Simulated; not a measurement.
C8H20Ge at 3 levels of theory: results, times and hardware

C8H20Ge has 29 atoms, and is taken here as neutral and with spin multiplicity 3, which need not be its ground state. A run at the PBE0-D4/def2-TZVP level (416 basis functions) needed 82 s, on 4 threads of an Arm Neoverse V2.

Neighbour distances: Ge–C 1.97 Å, C–C 1.53 Å, C–H 1.10 Å. Single points, computed with an electronic-structure code. Settings: def2-TZVP (416 functions); unrestricted; no search from other starts. Hardware for each run: 4 threads of an Arm Neoverse V2.

Method     Energy (hartree)  Wall time  Notes
PBE-D4     −2393.03484       50 s       started from an earlier run
r²SCAN-D4  −2393.56921       88 s       started from an earlier run
PBE0-D4    −2393.13099       82 s

No ratio to PBE-D4 is drawn for r²SCAN-D4 or PBE0-D4, because of different settings or a start from an earlier run.

The PBE0-D4 run was launched with:
    dft run in.yaml --threads 4 --pin off --events-out ev --progress --plain --max-ram 6963MiB

Times are wall-clock times, each measured once on a host shared with other jobs, which makes it rough. The program was a development build of December 2026, and later builds may differ in speed. Results belong to these settings; their convergence is not shown here.
